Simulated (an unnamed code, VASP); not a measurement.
# PtHg2Sb2 at 2 levels of theory: results, times and hardware

The system is a crystal of composition PtHg2Sb2. A relaxation of cell and atoms at the r²SCAN+rVV10 level (10 atoms, 4×4×4 k mesh) finished in 4.8 min in the unnamed code, on 4 threads of an Arm Neoverse V1.

Starting cell: 10 atoms, space group Ibam, edges of 5.769, 6.271 and 7.607 Å, angles of 114.3°, 112.3° and 90°, 22.80 Å³ per atom. Relaxation of cell and atoms, run with the unnamed code. Further output: fields on a grid. Settings: plane waves to 500 eV with PAW; a 4×4×4 k mesh; no spin polarisation. r²SCAN+rVV10 took 4.8 min on 4 threads of an Arm Neoverse V1. Result: relaxed volume 23.41 Å³/atom, no gap.

The cell is the same as at the start above. Single point with forces, stress and fields on a grid, run with VASP 6.6.1. Settings: plane waves to 500 eV with PAW (Hg, Pt, Sb); a 4×4×4 k mesh; no spin polarisation. PBEsol result: no gap, pressure 0.1 GPa, largest force 0.024 eV/Å.

The r²SCAN+rVV10 run was launched with `dft run input.yaml --threads 4 --pin off --max-ram 4608MiB --backend cpu --events-out ev --progress --plain --runs-dir out`.

Each time is the wall time of a single run on a host shared with other jobs, which makes it rough. The unnamed code was a development build of December 2026, and later builds may differ in speed. The results hold for the settings shown, and need not be converged.
